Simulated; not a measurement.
# The cost of calculations on C3H3FO2Zn

C3H3FO2Zn has 10 atoms, and is taken here with a charge of −1 and with spin multiplicity 2. A run at the PBE0/def2-SVPD level (187 basis functions) finished in 9.3 s, on 2 threads of an Arm Neoverse V1. Every run below took under ten seconds.

Neighbour distances include: Zn–F 1.77 Å, Zn–O 1.93 Å, C–O 1.26 Å, C–C 1.39 Å. Single point with forces, computed with an electronic-structure code. Settings: def2-SVP (130 functions); unrestricted. ωB97M-V took 6.0 s on 4 threads of an AMD EPYC 9R45 (Zen 5). Result: energy −2145.11523 hartree.

Another geometry was used too. Neighbour distances include: Zn–F 1.76 Å, Zn–O 1.94 Å, C–O 1.26 Å, C–C 1.40 Å. Single point, computed with an electronic-structure code. Settings: def2-SVPD (187 functions); unrestricted; no search from other starts. PBE0 took 9.3 s on 2 threads of an Arm Neoverse V1. Result: energy −2144.76206 hartree.

The PBE0/def2-SVPD run was launched with `dft run input.yaml --threads 2 --pin off --max-ram 6090MiB --events-out events.jsonl --progress --plain --runs-dir runs`.

Times are wall-clock times, each measured once on a host shared with other jobs, which makes it rough. The program was a development build of December 2026, and later builds may differ in speed. Unless noted, its times include a search for a lower state from other starts. Results belong to these settings; their convergence is not shown here.
